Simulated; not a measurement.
# How long does B2PLYP take for Pt2I6?

Pt2I6 has 8 atoms, and is taken here with a charge of −1 and with spin multiplicity 2. A run at the B2PLYP/def2-TZVPPD level finished in 7.0 min, on 8 threads of an AMD EPYC 9R45 (Zen 5). Every run below took under ten minutes.

Neighbour distances: Pt–I 2.59 to 2.60 Å. Single points, run with an electronic-structure code. Settings: def2-TZVPPD; unrestricted; core potential. Each one ran with 8 threads of an AMD EPYC 9R45 (Zen 5).

| Method | Energy (hartree) | Wall time | Notes |
| --- | --- | --- | --- |
| LDA | −2022.64903 | 36 s |  |
| PBE-D4 | −2025.45946 | 61 s |  |
| r²SCAN-D4 | −2026.21851 | 2.7 min |  |
| B3LYP-D4 | −2026.06506 | 6.8 min |  |
| PBE0-D4 | −2025.47752 | 6.2 min |  |
| ωB97M-V | −2025.07842 | 6.4 min |  |
| B2PLYP | −2024.10362 | 7.0 min | 24 frozen orbitals |

No ratio to PBE-D4 is drawn for the higher levels, because of searches for a lower state.

The B2PLYP run was launched with `dft run input.yaml --threads 8 --pin off --max-ram 22528MiB --backend cpu --events-out ev --progress --plain --runs-dir out`.

Times are wall-clock times, each measured once on a shared host, where other jobs can slow it. The program was a development build of December 2026, and later builds may differ in speed. Unless noted, its times include a search for a lower state from other starts. The results hold for the settings shown, and need not be converged.
